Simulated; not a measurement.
How long does PBE0 take for C5H15NSi?

C5H15NSi has 22 atoms, and is taken here as neutral and with spin multiplicity 3, which need not be its ground state. A run at the PBE0-D4/def2-TZVP level (313 basis functions) finished in 66 s, on 4 threads of an Intel Xeon at 2.5 GHz.

Neighbour distances include: Si–N 1.75 Å, Si–C 1.89 Å, C–N 1.46 Å, C–C 1.53 Å. Single points, run with an electronic-structure code. Settings: def2-TZVP (313 functions); unrestricted; no search from other starts. Each run used 4 threads of an Intel Xeon at 2.5 GHz.

Method     Energy (hartree)  Wall time  Notes
PBE-D4     −543.24649        35 s       started from an earlier run
r²SCAN-D4  −543.54828        56 s       started from an earlier run
PBE0-D4    −543.30395        66 s

No ratio to PBE-D4 is drawn for r²SCAN-D4 or PBE0-D4, because of different settings or a start from an earlier run.

The PBE0-D4 run was launched with:
    dft run in.yaml --threads 4 --pin off --events-out ev --progress --plain --max-ram 4787MiB

Each time is the wall time of a single run on a shared host, where other jobs can slow it. The times of the program are those of a development build of December 2026. The results hold for the settings shown, and need not be converged.
